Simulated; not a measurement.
# Timings for Ga31CSb32: PBEsol and HSE06

The system is a supercell of composition Ga31CSb32 with a charge of −1 per cell. A run at the HSE06 level (64 atoms, 1×1×1 shifted k mesh) took 86 s, on one NVIDIA GB300 GPU and 8 threads of an Arm Neoverse V2.

Cell: 64 atoms, edges of 12.227 Å, angles of 90°, 28.56 Å³ per atom. Single point with forces, populations and analysis of states, computed with an electronic-structure code. Settings: plane waves to 420 eV with PAW; a 1×1×1 shifted k mesh; no spin polarisation; symmetry off. HSE06 took 86 s on one NVIDIA GB300 GPU and 8 threads of an Arm Neoverse V2. Result: largest force 0.167 eV/Å.

At one k point in this cell, the results of HSE06 may be off.

Starting cell: 64 atoms, edges of 12.227 Å, angles of 90°, 28.56 Å³ per atom. Its atoms' positions may differ from those above. Relaxation of the atoms, run with an electronic-structure code. Further output: populations. Settings: plane waves to 420 eV with PAW; a 1×1×1 shifted k mesh; no spin polarisation; symmetry off. PBEsol took 11 s on one NVIDIA GB300 GPU and 8 threads of an Arm Neoverse V2. Result: gap 0.62 eV.

The HSE06 run was launched with `dft run in.yaml --threads 8 --pin off --max-ram 118750MiB --runs-dir r --events-out ev --progress --plain --backend cuda --devices 0,`.

Each time is the wall time of a single run on a host shared with other jobs, which makes it rough. Other jobs may have used the GPU too. The program was a development build of December 2026, and later builds may differ in speed. Gaps lie between the cell's highest filled and lowest empty level on the k mesh. The results hold for the settings shown, and need not be converged.
